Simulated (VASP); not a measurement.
# Au5Al3 at 2 levels of theory: results, times and hardware

The system is a crystal of composition Au5Al3. A relaxation of cell and atoms at the r²SCAN level (8 atoms, 5×5×5 k mesh) needed 42 min in VASP, with 1 MPI rank on an AMD EPYC 9R45 (Zen 5).

Starting cell: 8 atoms, space group R-3m, edges of 5.745 Å, angles of 60°, 16.76 Å³ per atom. Relaxation of cell and atoms, computed with VASP 6.6.1. Settings: plane waves to 550 eV with PAW (Al, Au); a 5×5×5 k mesh; no spin polarisation. r²SCAN took 42 min with 1 MPI rank on an AMD EPYC 9R45 (Zen 5). Result: relaxed volume 16.68 Å³/atom, no gap.

The time of r²SCAN includes a first relaxation with PBE, which took 5.3 min.

Starting cell: 8 atoms, space group R-3m, edges of 5.745 Å, angles of 60°, 16.76 Å³ per atom. Relaxation of cell and atoms, run with VASP 6.6.1. Settings: plane waves to 500 eV with PAW (Al, Au); a 5×5×5 k mesh; no spin polarisation. PBE took 5.0 min with 1 MPI rank on an Intel Xeon Platinum 8375C (Ice Lake). Result: relaxed volume 17.09 Å³/atom, no gap.

Each step of the r²SCAN run was launched with `mpirun -np 1 vasp_std > vasp.out`.

Each time is the wall time of a single run on a shared host, where other jobs can slow it. Results belong to these settings; their convergence is not shown here.
